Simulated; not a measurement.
CH5AgSi at 2 levels of theory: results, times and hardware

CH5AgSi (SMILES [CH3][Ag-][SiH2+]) has 8 atoms, and is taken here as neutral and with spin multiplicity 1. A run at the r²SCAN-D4/def2-SVP level (88 basis functions) finished in 2.7 s, on 1 thread of an Arm Neoverse V1.

Neighbour distances: Ag–Si 2.45 Å, Ag–C 2.20 Å, Si–H 1.49 Å, C–H 1.09 Å. Single points, run with an electronic-structure code. Each one ran with 1 thread of an Arm Neoverse V1.

Method     Basis                    Energy (hartree)  Wall time  Notes
r²SCAN-D4  def2-SVP (88 functions)  −477.36376        2.7 s      no search from other starts; core potential
HF         STO-3G (46 functions)    −5472.36289       0.97 s

No ratio is drawn from the two times, since the runs differ in settings.

The r²SCAN-D4/def2-SVP run was launched with:
    dft run input.yaml --threads 1 --pin off --max-ram 2610MiB --events-out events.jsonl --progress --plain --runs-dir runs

Times are wall-clock times, each measured once on a host shared with other jobs, which makes it rough. The times of the program are those of a development build of December 2026. Unless noted, its times include a search for a lower state from other starts. Results belong to these settings; their convergence is not shown here.
